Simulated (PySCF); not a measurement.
# How long does B3LYP take for C6H3BrS3?

C6H3BrS3 (SMILES Sc1sc2ccsc2c1Br) has 13 atoms, and is taken here as neutral and with spin multiplicity 1. A run at the B3LYP/def2-SVP level (185 basis functions) finished in 14 s in PySCF, on 1 thread of an AMD EPYC 7B13 (Zen 3).

Neighbour distances include: C–Br 1.89 Å, C–S 1.72 to 1.75 Å, C–C 1.36 to 1.41 Å, S–H 1.33 Å. Single point, run with PySCF 2.14.0 (with in-house routines). Settings: def2-SVP (185 functions); density fitting. B3LYP took 14 s on 1 thread of an AMD EPYC 7B13 (Zen 3). Result: energy −3998.36414 hartree, HOMO–LUMO gap 4.62 eV, dipole 0.85 D.

The geometry is the same as above. NMR calculation, run with PySCF 2.14.0 (with in-house routines). Settings: pcSseg-1 (230 functions); density fitting. KT2 took 59 s on 1 thread of an AMD EPYC 7B13 (Zen 3). Result: mean C shielding 62.8 ppm, mean H shielding 25.29 ppm, HOMO–LUMO gap 3.29 eV.

Each time is the wall time of a single run on a shared host, where other jobs can slow it. Results belong to these settings; their convergence is not shown here.
